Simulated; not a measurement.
# C5H3ClFP at 3 levels of theory: results, times and hardware

C5H3ClFP (SMILES Fc1ccpc(Cl)c1) has 11 atoms, and is taken here as neutral and with spin multiplicity 1. A run at the CCSD(T)/def2-SVP level (135 basis functions) finished in 38 s, on 2 threads of an Arm Neoverse V2. Every run below took under a minute.

Neighbour distances include: C–Cl 1.75 Å, C–P 1.75 to 1.76 Å, C–F 1.34 Å, C–C 1.39 Å. Single points, run with an electronic-structure code. Each run used 2 threads of an Arm Neoverse V2.

| Method | Basis | Energy (hartree) | Correlation energy (hartree) | Wall time | Notes |
| --- | --- | --- | --- | --- | --- |
| MP2 | def2-TZVPP (312 functions) | −1092.22914 | −1.36084 | 17 s | 16 frozen orbitals |
| CCSD(T) | def2-SVP (135 functions) | −1091.41772 | −1.16313 | 38 s | 16 frozen orbitals |

No cost ratio is given, since the runs differ in settings.

Another geometry was used too. Neighbour distances include: C–Cl 1.73 Å, C–P 1.74 to 1.75 Å, C–F 1.35 Å, C–C 1.38 Å. Single point, run with an electronic-structure code. Settings: def2-SVP (135 functions); no search from other starts. r²SCAN-D4 took 3.6 s on 2 threads of an Arm Neoverse V2. Result: energy −1093.04365 hartree, HOMO–LUMO gap 3.97 eV.

The CCSD(T)/def2-SVP run was launched with `dft run input.yaml --threads 2 --pin off --max-ram 5220MiB --events-out events.jsonl --progress --plain --runs-dir runs`.

Each time is the wall time of a single run on a shared host, where other jobs can slow it. The program was a development build of December 2026, and later builds may differ in speed. Unless noted, its times include a search for a lower state from other starts. The results hold for the settings shown, and need not be converged.
